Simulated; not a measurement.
# GaSiH3O: results and run times by method

GaSiH3O has 6 atoms, and is taken here as neutral and with spin multiplicity 1. A geometry optimisation at the PBE0-D4/def2-TZVP level (134 basis functions) finished in 44 s, on 2 threads of an Arm Neoverse V1. Every run below took under a minute.

Neighbour distances at the start: Ga–Si 2.56 Å, Si–H 1.58 Å, O–H 0.98 Å. No bond of normal length joins H2O and GaSiH, which come within 2.24 Å. Geometry optimisation, computed with an electronic-structure code. Settings: def2-TZVP (134 functions). PBE0-D4 took 44 s on 2 threads of an Arm Neoverse V1. Result: energy −2290.88677 hartree, dipole 3.23 D.

Neighbour distances at the start: Ga–Si 1.53 Å, Si–H 1.50 Å, O–H 0.97 Å. No bond of normal length joins H2O and GaSiH, which come within 2.42 Å. Geometry optimisation, run with an electronic-structure code. Settings: def2-SVP (79 functions). PBE-D4 took 58 s on 2 threads of an Arm Neoverse V1. Result: energy −2290.38759 hartree, dipole 3.22 D.

The PBE0-D4/def2-TZVP run was launched with `dft run in.yaml --threads 2 --pin off --events-out ev --progress --plain --max-ram 4352MiB`.

Times are wall-clock times, each measured once on a host shared with other jobs, which makes it rough. The times of the program are those of a development build of December 2026. Unless noted, its times include a search for a lower state from other starts. Results belong to these settings; their convergence is not shown here.
